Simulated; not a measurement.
# How long does CCSDTQ take for GeAsH?

GeAsH has 3 atoms, and is taken here with a charge of +1 and with spin multiplicity 2. A run at the CCSDTQ/cc-pVDZ level (59 basis functions) finished in 81 s, on one NVIDIA H100 GPU and 2 threads of an AMD EPYC 7R13 (Zen 3). Every run below took under five minutes.

Neighbour distances: Ge–As 2.43 Å, Ge–H 1.60 Å. Single points, run with an electronic-structure code.

| Method | Basis | Energy (hartree) | Correlation energy (hartree) | Wall time | Hardware | Notes |
| --- | --- | --- | --- | --- | --- | --- |
| LDA | cc-pVTZ (100 functions) | −4306.72842 | – | 9.0 s | 1 thread, AMD EPYC 7R13 (Zen 3) | unrestricted |
| PBE | cc-pVTZ (100 functions) | −4312.54382 | – | 16 s | 1 thread, AMD EPYC 7R13 (Zen 3) | unrestricted |
| r²SCAN | cc-pVTZ (100 functions) | −4313.16621 | – | 54 s | 1 thread, AMD EPYC 7R13 (Zen 3) | unrestricted |
| HF | cc-pVTZ (100 functions) | −4309.91902 | – | 20 s | 1 thread, AMD EPYC 7R13 (Zen 3) | unrestricted |
| B3LYP | cc-pVTZ (100 functions) | −4313.28171 | – | 24 s | 1 thread, AMD EPYC 7R13 (Zen 3) | unrestricted |
| PBE0 | cc-pVTZ (100 functions) | −4312.65440 | – | 20 s | 1 thread, AMD EPYC 7R13 (Zen 3) | unrestricted |
| ωB97M-V | cc-pVTZ (100 functions) | −4312.94776 | – | 65 s | 1 thread, AMD EPYC 7R13 (Zen 3) | unrestricted |
| B2PLYP | cc-pVTZ (100 functions) | −4312.36472 | – | 34 s | 1 thread, AMD EPYC 7R13 (Zen 3) | 28 frozen orbitals; unrestricted |
| RPA@PBE | cc-pVTZ (100 functions) | −4310.22046 | −0.36456 | 22 s | 1 thread, AMD EPYC 7R13 (Zen 3) | 28 frozen orbitals; unrestricted |
| CCSD(T) | cc-pVTZ (100 functions) | −4310.11800 | −0.19898 | 2.0 min | 1 thread, AMD EPYC 7R13 (Zen 3) | 28 frozen orbitals; unrestricted |
| CCSDT(Q) | cc-pVTZ (100 functions) | −4310.12267 | −0.22815 | 12 s | 1 × NVIDIA H100 + 2 threads, AMD EPYC 7R13 (Zen 3) | 28 frozen orbitals; restricted open-shell |
| CCSDTQ | cc-pVDZ (59 functions) | −4309.94258 | −0.19193 | 81 s | 1 × NVIDIA H100 + 2 threads, AMD EPYC 7R13 (Zen 3) | 28 frozen orbitals; restricted open-shell |

No ratio to PBE/cc-pVTZ is drawn for the higher levels, because of different hardware or settings or searches for a lower state. ⟨S²⟩ of the unrestricted determinant reaches 1.66, against 0.75 for a pure spin state. The T1 diagnostic reaches 0.081, so coupled cluster is less dependable here than usual.

The CCSDTQ/cc-pVDZ run was launched with `dft run in.yaml --threads 2 --pin off --events-out ev --progress --plain --max-ram 24576MiB --backend cuda --devices 0, --max-vram 18GiB`.

Each time is the wall time of a single run on a host shared with other jobs, which makes it rough. Other jobs may have used the GPU too. The times of the program are those of a development build of December 2026. Unless noted, its times include a search for a lower state from other starts. Results belong to these settings; their convergence is not shown here.
